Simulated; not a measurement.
# The cost of calculations on Al2N

Al2N has 3 atoms, and is taken here as neutral and with spin multiplicity 4, which need not be its ground state. A run at the CCSDT(Q)/cc-pVTZ level (98 basis functions) needed 2.0 min, on one NVIDIA H100 GPU and 2 threads of an AMD EPYC 7R13 (Zen 3). Every run below took under ten minutes.

Neighbour distances: Al–N 1.71 Å. Single points, run with an electronic-structure code. Settings: unrestricted.

| Method | Basis | Energy (hartree) | Correlation energy (hartree) | Wall time | Hardware | Notes |
| --- | --- | --- | --- | --- | --- | --- |
| PBE | cc-pVTZ (98 functions) | −539.17934 | – | 7.5 s | 1 × NVIDIA H100 + 2 threads, AMD EPYC 7R13 (Zen 3) |  |
| r²SCAN | cc-pVTZ (98 functions) | −539.43591 | – | 7.5 s | 1 × NVIDIA H100 + 2 threads, AMD EPYC 7R13 (Zen 3) |  |
| HF | cc-pVTZ (98 functions) | −538.22827 | – | 11 s | 1 thread, AMD EPYC 7R13 (Zen 3) |  |
| B3LYP | cc-pVTZ (98 functions) | −539.54282 | – | 6.5 s | 1 × NVIDIA H100 + 2 threads, AMD EPYC 7R13 (Zen 3) |  |
| PBE0 | cc-pVTZ (98 functions) | −539.21507 | – | 7.5 s | 1 × NVIDIA H100 + 2 threads, AMD EPYC 7R13 (Zen 3) |  |
| ωB97M-V | cc-pVTZ (98 functions) | −539.44562 | – | 10 s | 1 × NVIDIA H100 + 2 threads, AMD EPYC 7R13 (Zen 3) |  |
| B2PLYP | cc-pVTZ (98 functions) | −539.23566 | – | 7.5 s | 1 × NVIDIA H100 + 2 threads, AMD EPYC 7R13 (Zen 3) | 11 frozen orbitals |
| RPA@PBE | cc-pVTZ (98 functions) | −538.68376 | −0.50882 | 12 s | 1 × NVIDIA H100 + 2 threads, AMD EPYC 7R13 (Zen 3) | 11 frozen orbitals |
| CCSD(T) | cc-pVTZ (98 functions) | −538.52652 | −0.30882 | 60 s | 1 × NVIDIA H100 + 2 threads, AMD EPYC 7R13 (Zen 3) | 11 frozen orbitals |
| CCSD(T) | def2-QZVPP (197 functions) | −538.55771 | −0.32662 | 6.4 min | 4 threads, Arm Neoverse V2 | 11 frozen orbitals |
| CCSDT(Q) | cc-pVTZ (98 functions) | −538.53112 | −0.31342 | 2.0 min | 1 × NVIDIA H100 + 2 threads, AMD EPYC 7R13 (Zen 3) | 11 frozen orbitals |

No ratio to PBE/cc-pVTZ is drawn for the higher levels, because of different hardware or settings or searches for a lower state. Some correlated runs don't start from the lowest Hartree–Fock determinant. ⟨S²⟩ of the unrestricted determinant reaches 4.16, against 3.75 for a pure spin state. CCSDT(Q)/cc-pVTZ lies 4.60 millihartree below CCSD(T)/cc-pVTZ. The T1 diagnostic reaches 0.084, so coupled cluster is less dependable here than usual.

Another geometry was used too. Neighbour distances: Al–N 1.69 Å. Single points, run with an electronic-structure code. Settings: def2-TZVP (105 functions); unrestricted; no search from other starts; started from an earlier run. Each one ran with 4 threads of an Arm Neoverse V2.

| Method | Energy (hartree) | Correlation energy (hartree) | Wall time | Notes |
| --- | --- | --- | --- | --- |
| PBE-D4 | −539.18547 | – | 3.2 s |  |
| MP2 | −538.47907 | −0.26480 | 4.6 s | 11 frozen orbitals |

No cost ratio is given, because of a start from an earlier run. ⟨S²⟩ of the unrestricted determinant reaches 4.11, against 3.75 for a pure spin state.

The CCSDT(Q)/cc-pVTZ run was launched with `dft run in.yaml --threads 2 --pin off --events-out ev --progress --plain --max-ram 24576MiB --backend cuda --devices 0, --max-vram 18GiB`.

Times are wall-clock times, each measured once on a host shared with other jobs, which makes it rough. Other jobs may have used the GPU too. The times of the program are those of a development build of December 2026. Unless noted, its times include a search for a lower state from other starts. The results hold for the settings shown, and need not be converged.
